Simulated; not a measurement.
# How long does CCSD(T) take for Au3F2?

Au3F2 has 5 atoms, and is taken here as neutral and with spin multiplicity 2. A run at the CCSD(T)/def2-SVP level (124 basis functions) needed 7.9 min, on 4 threads of an Arm Neoverse V1, building on an earlier run. Every run below took under ten minutes.

Neighbour distances: Au–Au 2.57 to 2.61 Å, Au–F 1.94 Å. Single points, run with an electronic-structure code. Settings: unrestricted; no search from other starts; core potential; started from an earlier run. Hardware for each run: 4 threads of an Arm Neoverse V1.

| Method | Basis | Energy (hartree) | Correlation energy (hartree) | Dipole (D) | Wall time | Notes |
| --- | --- | --- | --- | --- | --- | --- |
| PBE-D4 | def2-TZVP (182 functions) | −606.96585 | – | 5.98 | 6.0 s | also forces |
| r²SCAN-D4 | def2-TZVP (182 functions) | −607.11251 | – | – | 12 s |  |
| HF | def2-TZVP (182 functions) | −603.29373 | – | – | 9.0 s |  |
| PBE0-D4 | def2-TZVP (182 functions) | −606.79216 | – | – | 11 s |  |
| ωB97M-V | def2-TZVP (182 functions) | −606.67132 | – | – | 40 s |  |
| ωB97X-V | def2-TZVP (182 functions) | −606.80372 | – | – | 32 s |  |
| MP2 | def2-TZVP (182 functions) | −605.11983 | −1.82611 | – | 10 s | 2 frozen orbitals |
| CCSD(T) | def2-SVP (124 functions) | −604.46254 | −1.45423 | – | 7.9 min | 2 frozen orbitals |

No ratio to PBE-D4/def2-TZVP is drawn for the higher levels, since the runs differ in settings. The T1 diagnostic reaches 0.047, so coupled cluster is less dependable here than usual.

The CCSD(T)/def2-SVP run was launched with `dft run in.yaml --threads 4 --pin off --events-out ev --progress --plain --max-ram 4787MiB`.

Each time is the wall time of a single run on a shared host, where other jobs can slow it. The program was a development build of December 2026, and later builds may differ in speed. The results hold for the settings shown, and need not be converged.
